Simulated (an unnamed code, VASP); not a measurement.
# The cost of calculations on YNiC2

The system is a crystal of composition YNiC2. A run at the PBE0 level (4 atoms, 4×4×4 k mesh) took 56 min in VASP, with 4 MPI ranks on an Intel Xeon Platinum 8375C (Ice Lake).

Cell: 4 atoms, space group Amm2, edges of 3.611, 3.739 and 3.739 Å, angles of 73.7°, 90° and 90°, 12.11 Å³ per atom. Single points with forces, stress and populations, computed with VASP 6.6.1. Settings: plane waves to 520 eV with PAW (C, Ni, Y_sv); spin-polarised.
- PBE (7×8×8 mesh): 1.9 min with 1 MPI rank on an AMD EPYC 9R14 (Zen 4); no gap, pressure 2.3 GPa, largest force 0.101 eV/Å
- r²SCAN (7×8×8 mesh; also bands on a path): 7.5 min with 1 MPI rank on an Intel Xeon 6975P-C (Granite Rapids); no gap, pressure 0.1 GPa, largest force 0.033 eV/Å
- PBE0 (4×4×4 mesh; also fields on a grid): 56 min with 4 MPI ranks on an Intel Xeon Platinum 8375C (Ice Lake); no gap, pressure −2.0 GPa, largest force 0.420 eV/Å

No ratio to PBE is drawn for r²SCAN or PBE0, since the runs differ in hardware and settings. The time of PBE0 includes a first step with PBE, which took 34 s.

The starting cell is the same as above. Relaxations of cell and atoms, computed with the unnamed code. Settings: a 14×14×14 k mesh; no spin polarisation. Each one ran with 1 thread of an Arm Neoverse V1.
- PBE (plane waves to 420 eV with PAW): relaxed volume 12.24 Å³/atom, no gap
- r²SCAN (plane waves to 500 eV with PAW): relaxed volume 12.11 Å³/atom, no gap

Each step of the PBE0 run was launched with `mpirun -np 4 vasp_std > vasp.out`.

Each time is the wall time of a single run on a host shared with other jobs, which makes it rough. The unnamed code was a development build of December 2026. The results hold for the settings shown, and need not be converged.
